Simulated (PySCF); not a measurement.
How long does PBE0 take for C5H10ClFO?

C5H10ClFO (SMILES CCOC(CF)CCl) has 18 atoms, and is taken here as neutral and with spin multiplicity 1. An NMR calculation at the PBE0/pcSseg-1 level (193 basis functions) took 30 s in PySCF, on 1 thread of an Arm Neoverse V2. Every run below took under a minute.

Neighbour distances include: C–Cl 1.77 Å, C–F 1.37 Å, C–O 1.41 to 1.42 Å, C–C 1.52 to 1.54 Å. NMR calculations, computed with PySCF 2.14.0 (with in-house routines). Settings: density fitting. Each one ran with 1 thread of an Arm Neoverse V2.

Method  Basis                     Mean C shielding (ppm)  Mean H shielding (ppm)  HOMO–LUMO gap (eV)  Wall time  Notes
B97-D   3-21G (96 functions)      148.2                   29.92                   5.69                12 s       also field gradients
revPBE  pcSseg-1 (193 functions)  118.2                   28.47                   5.81                32 s
PBE0    pcSseg-1 (193 functions)  124.1                   28.49                   8.51                30 s       also field gradients and fields on a grid

No ratio to B97-D/3-21G is drawn for PBE0/pcSseg-1, since the runs differ in settings.

Times are wall-clock times, each measured once on a host shared with other jobs, which makes it rough. The results hold for the settings shown, and need not be converged.
